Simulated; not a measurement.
# SiNH4OF: results and run times by method

SiNH4OF has 8 atoms, and is taken here with a charge of +1 and with spin multiplicity 2. A run at the CCSD(T)/def2-QZVPP level (361 basis functions) took 29 s, on one NVIDIA H100 GPU and 2 threads of an AMD EPYC 7R13 (Zen 3). Every run below took under a minute.

Neighbour distances include: Si–F 1.60 Å, Si–O 1.63 Å, Si–N 1.70 Å, Si–H 1.47 Å. Single points, computed with an electronic-structure code. Settings: unrestricted.

| Method | Basis | Energy (hartree) | Correlation energy (hartree) | Wall time | Hardware | Notes |
| --- | --- | --- | --- | --- | --- | --- |
| PBE-D4 | def2-TZVPP (191 functions) | −521.22472 | – | 7.0 s | 2 threads, AMD EPYC 7R13 (Zen 3) |  |
| r²SCAN-D4 | def2-TZVPP (191 functions) | −521.48449 | – | 8.0 s | 2 threads, AMD EPYC 7R13 (Zen 3) |  |
| B3LYP-D4 | def2-TZVPP (191 functions) | −521.64001 | – | 6.5 s | 2 threads, AMD EPYC 7R13 (Zen 3) |  |
| PBE0-D4 | def2-TZVPP (191 functions) | −521.25087 | – | 6.0 s | 2 threads, AMD EPYC 7R13 (Zen 3) |  |
| ωB97M-V | def2-TZVPP (191 functions) | −521.51796 | – | 12 s | 2 threads, AMD EPYC 7R13 (Zen 3) |  |
| B2PLYP | def2-TZVPP (191 functions) | −521.34771 | – | 9.6 s | 2 threads, AMD EPYC 7R13 (Zen 3) | 8 frozen orbitals |
| CCSD(T) | def2-TZVPP (191 functions) | −520.78219 | −0.82360 | 3.6 s | 1 × NVIDIA H100 + 2 threads, AMD EPYC 7R13 (Zen 3) | 8 frozen orbitals |
| CCSD(T) | def2-QZVPP (361 functions) | −520.86632 | −0.88677 | 29 s | 1 × NVIDIA H100 + 2 threads, AMD EPYC 7R13 (Zen 3) | 8 frozen orbitals |

No ratio to PBE-D4/def2-TZVPP is drawn for the higher levels, because of different hardware or settings or searches for a lower state. A busy host probably lengthened the runs of r²SCAN-D4/def2-TZVPP, B3LYP-D4/def2-TZVPP and PBE0-D4/def2-TZVPP.

The CCSD(T)/def2-QZVPP run was launched with `dft run in.yaml --threads 2 --pin off --events-out ev --progress --plain --max-ram 22528MiB --backend cuda --devices 0, --max-vram 18GiB`.

Times are wall-clock times, each measured once on a shared host, where other jobs can slow it. Other jobs may have used the GPU too. The times of the program are those of a development build of December 2026. Unless noted, its times include a search for a lower state from other starts. The results hold for the settings shown, and need not be converged.
